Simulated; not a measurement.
# Timings for CoNH3: PBE, RPA@PBE and more

CoNH3 has 5 atoms, and is taken here with a charge of +1 and with spin multiplicity 3, which need not be its ground state. A run at the RPA@PBE/def2-SVP level (60 basis functions) finished in 33 s, on 1 thread of an AMD EPYC 7R13 (Zen 3).

Neighbour distances: Co–N 2.02 Å, N–H 1.02 Å. Single points, computed with an electronic-structure code. Settings: def2-SVP (60 functions); unrestricted. Each one ran with 1 thread of an AMD EPYC 7R13 (Zen 3).

| Method | Energy (hartree) | Correlation energy (hartree) | Wall time | Notes |
| --- | --- | --- | --- | --- |
| LDA | −1435.78128 | – | 10 s |  |
| PBE | −1438.52435 | – | 28 s |  |
| r²SCAN | −1438.79344 | – | 34 s | also forces |
| HF | −1437.16454 | – | 9.5 s |  |
| B3LYP | −1438.88497 | – | 18 s |  |
| PBE0 | −1438.54962 | – | 20 s | also forces |
| ωB97M-V | −1438.74132 | – | 1.7 min | also forces |
| B2PLYP | −1438.47208 | – | 30 s | 10 frozen orbitals |
| RPA@PBE | −1437.69228 | −0.59072 | 33 s | 10 frozen orbitals |

No ratio to PBE is drawn for the higher levels, because of different settings or searches for a lower state. ⟨S²⟩ of the unrestricted determinant reaches 2.95, against 2.00 for a pure spin state.

The RPA@PBE run was launched with `dft run in.yaml --threads 1 --pin off --events-out ev --progress --plain --max-ram 2816MiB --backend cpu`.

Times are wall-clock times, each measured once on a shared host, where other jobs can slow it. The times of the program are those of a development build of December 2026. Unless noted, its times include a search for a lower state from other starts. The results hold for the settings shown, and need not be converged.
